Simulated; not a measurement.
# Timings for Ga3Al2Sb5: PBE, r²SCAN and more

The system is a crystal of composition Ga3Al2Sb5. A run at the r²SCAN level (10 atoms, 12×12×12 k mesh) finished in 8.5 min, on 4 threads of an Intel Xeon Platinum 8488C (Sapphire Rapids). Every run below took under ten minutes.

Cell: 10 atoms, space group I-4m2, edges of 15.850 Å, angles of 164°, 164° and 22.6°, 30.07 Å³ per atom. Single points with forces and stress, computed with an electronic-structure code. Settings: no spin polarisation. Each one ran with 4 threads of an Intel Xeon Platinum 8488C (Sapphire Rapids).

| Method | Basis | k mesh | Gap (eV) | Pressure (GPa) | Largest force (eV/Å) | Wall time | Notes |
| --- | --- | --- | --- | --- | --- | --- | --- |
| LDA | PAW, 420 eV | 12×12×12 | 0.06 | −3.4 | 0.086 | 7.4 min | also bands on a path, DOS, Bader charges, populations and fields on a grid |
| PBE | PAW, 420 eV | 6×6×6 | 0.24 | 0.0 | 0.007 | 12 s |  |
| r²SCAN | PAW, 500 eV | 12×12×12 | 0.64 | −1.6 | 0.052 | 8.5 min | also bands on a path, DOS, Bader charges, populations and fields on a grid |

No ratio to PBE is drawn for r²SCAN, since the runs differ in settings.

The r²SCAN run was launched with `dft run input.yaml --threads 4 --pin off --max-ram 8192MiB --backend cpu --events-out ev --progress --plain --runs-dir out`.

Times are wall-clock times, each measured once on a host shared with other jobs, which makes it rough. The program was a development build of December 2026, and later builds may differ in speed. Gaps are read on the k mesh, which can miss the band edges. The results hold for the settings shown, and need not be converged.
